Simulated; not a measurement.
# C3H4Ga at 2 levels of theory: results, times and hardware

C3H4Ga (SMILES CC#[C][GaH]) has 8 atoms, and is taken here as neutral and with spin multiplicity 2. A run at the r²SCAN-D4/def2-SVP level (94 basis functions) needed 4.5 s, on 2 threads of an Intel Xeon at 2.5 GHz (Skylake/Cascade Lake). Every run below took under ten seconds.

Neighbour distances: Ga–C 2.05 Å, C–C 1.21 to 1.45 Å, Ga–H 1.81 Å, C–H 1.09 Å. Single points, run with an electronic-structure code. Settings: unrestricted. Each one ran with 2 threads of an Intel Xeon at 2.5 GHz (Skylake/Cascade Lake).

| Method | Basis | Energy (hartree) | Wall time | Notes |
| --- | --- | --- | --- | --- |
| r²SCAN-D4 | def2-SVP (94 functions) | −2041.04848 | 4.5 s | no search from other starts |
| HF | STO-3G (37 functions) | −2015.40687 | 7.5 s |  |

No ratio is drawn from the two times, since the runs differ in settings. ⟨S²⟩ of the unrestricted determinant reaches 1.27, against 0.75 for a pure spin state.

The r²SCAN-D4/def2-SVP run was launched with `dft run input.yaml --threads 2 --pin off --max-ram 4350MiB --events-out events.jsonl --progress --plain --runs-dir runs`.

Times are wall-clock times, each measured once on a host shared with other jobs, which makes it rough. The times of the program are those of a development build of December 2026. Unless noted, its times include a search for a lower state from other starts. Results belong to these settings; their convergence is not shown here.
